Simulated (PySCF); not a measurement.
The cost of calculations on Ge3PH9

Ge3PH9 (SMILES [GeH3][P]([GeH3])[GeH3]) has 13 atoms, and is taken here as neutral and with spin multiplicity 1. An NMR calculation at the PBE0/pcSseg-1 level (192 basis functions) finished in 42 s in PySCF, on 1 thread of an Intel Xeon Platinum 8259CL (Cascade Lake). Every run below took under five minutes.

Neighbour distances: Ge–P 2.32 Å, Ge–H 1.54 Å. NMR calculations, run with PySCF 2.14.0 (with in-house routines). Settings: density fitting. Hardware for each run: 1 thread of an Intel Xeon Platinum 8259CL (Cascade Lake).

Method     Basis                     Mean H shielding (ppm)  HOMO–LUMO gap (eV)  Wall time  Notes
CAM-B3LYP  pcSseg-2 (358 functions)  27.23                   9.07                3.2 min
PBE0       pcSseg-1 (192 functions)  27.12                   7.15                42 s       also field gradients

No cost ratio is given, since the runs differ in settings.

Each time is the wall time of a single run on a shared host, where other jobs can slow it. The results hold for the settings shown, and need not be converged.
